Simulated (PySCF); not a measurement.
# Timings for C7H15B: ωB97X-D and PBE0

C7H15B (SMILES BC(C)(C)CCC=C) has 23 atoms, and is taken here as neutral and with spin multiplicity 1. An NMR calculation at the PBE0/pcSseg-1 level (211 basis functions) took 2.5 min in PySCF, on 1 thread of an Intel Xeon at 2.5 GHz. Every run below took under five minutes.

Neighbour distances: C–C 1.33 to 1.55 Å, B–C 1.56 Å, C–H 1.09 to 1.11 Å, B–H 1.21 Å. NMR calculations, run with PySCF 2.14.0 (with in-house routines). Settings: pcSseg-1 (211 functions); density fitting. Each one ran with 1 thread of an Intel Xeon at 2.5 GHz.
- PBE0 (also field gradients and fields on a grid): 2.5 min; mean C shielding 122.2 ppm, mean H shielding 28.40 ppm, HOMO–LUMO gap 6.16 eV
- ωB97X-D: 2.3 min; mean C shielding 122.6 ppm, mean H shielding 28.57 ppm, HOMO–LUMO gap 9.93 eV

No ratio is drawn from the two times, since the runs differ in settings.

Times are wall-clock times, each measured once on a host shared with other jobs, which makes it rough. The results hold for the settings shown, and need not be converged.
